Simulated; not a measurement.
# The cost of calculations on Pb3S5

Pb3S5 has 8 atoms, and is taken here as neutral and with spin multiplicity 1. A run at the CCSD(T)/def2-SVP level (168 basis functions) took 86 s, on 4 threads of an Arm Neoverse V2, building on an earlier run. Every run below took under five minutes.

Neighbour distances: Pb–S 2.57 to 2.92 Å, S–S 2.11 to 2.13 Å. Single points, computed with an electronic-structure code. Settings: no search from other starts; core potential; started from an earlier run. Each run used 4 threads of an Arm Neoverse V2.

| Method | Basis | Energy (hartree) | Correlation energy (hartree) | HOMO–LUMO gap (eV) | Dipole (D) | Wall time | Notes |
| --- | --- | --- | --- | --- | --- | --- | --- |
| LDA | def2-TZVP (335 functions) | −2562.39238 | – | 1.76 | – | 4.4 s |  |
| PBE-D4 | def2-TZVP (335 functions) | −2569.24346 | – | 1.86 | 3.46 | 9.0 s | also forces |
| r²SCAN-D4 | def2-TZVP (335 functions) | −2570.10087 | – | 2.18 | – | 19 s |  |
| BHLYP-D4 | def2-TZVP (335 functions) | −2569.59918 | – | 5.13 | – | 22 s |  |
| PBE0-D4 | def2-TZVP (335 functions) | −2569.28037 | – | 3.54 | – | 24 s |  |
| B2PLYP | def2-TZVP (335 functions) | −2568.63283 | – | – | – | 30 s | 37 frozen orbitals |
| MP2 | def2-TZVP (335 functions) | −2565.53172 | −2.06869 | – | – | 24 s | 37 frozen orbitals |
| CCSD(T) | def2-SVP (168 functions) | −2563.77857 | −1.02019 | – | – | 86 s | 37 frozen orbitals |

No ratio to PBE-D4/def2-TZVP is drawn for the higher levels, since the runs differ in settings.

The CCSD(T)/def2-SVP run was launched with `dft run in.yaml --threads 4 --pin off --events-out ev --progress --plain --max-ram 4787MiB`.

Times are wall-clock times, each measured once on a host shared with other jobs, which makes it rough. The program was a development build of December 2026, and later builds may differ in speed. The results hold for the settings shown, and need not be converged.
